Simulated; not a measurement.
# The cost of calculations on Ru3CoSi4

The system is a crystal of composition Ru3CoSi4. A run at the r²SCAN level (8 atoms, 10×10×10 k mesh) needed 5.2 min, on 1 thread of an Arm Neoverse V2. Every run below took under ten minutes.

Cell: 8 atoms, space group Im-3m, edges of 5.044 Å, angles of 109.5°, 12.34 Å³ per atom. Single points with forces, stress and populations, computed with an electronic-structure code. Settings: spin-polarised. Each run used 1 thread of an Arm Neoverse V2.

| Method | Basis | k mesh | Gap (eV) | Pressure (GPa) | Net moment (μB) | Wall time | Notes |
| --- | --- | --- | --- | --- | --- | --- | --- |
| LDA | PAW, 420 eV | 10×10×10 | none | −11.8 | 0.00 | 4.3 min | also bands on a path, DOS, Bader charges and fields on a grid |
| PBE | PAW, 420 eV | 6×6×6 | none | −0.3 | 0.64 | 30 s |  |
| r²SCAN | PAW, 500 eV | 10×10×10 | none | −5.9 | 0.99 | 5.2 min | also bands on a path, DOS, Bader charges and fields on a grid |

No ratio to PBE is drawn for r²SCAN, since the runs differ in settings.

The r²SCAN run was launched with `dft run input.yaml --threads 1 --pin off --max-ram 2560MiB --backend cpu --events-out ev --progress --plain --runs-dir out`.

Each time is the wall time of a single run on a host shared with other jobs, which makes it rough. The times of the program are those of a development build of December 2026. With spin, its times can include a search for a lower state. Some runs may not have reached the lowest state. Results belong to these settings; their convergence is not shown here.
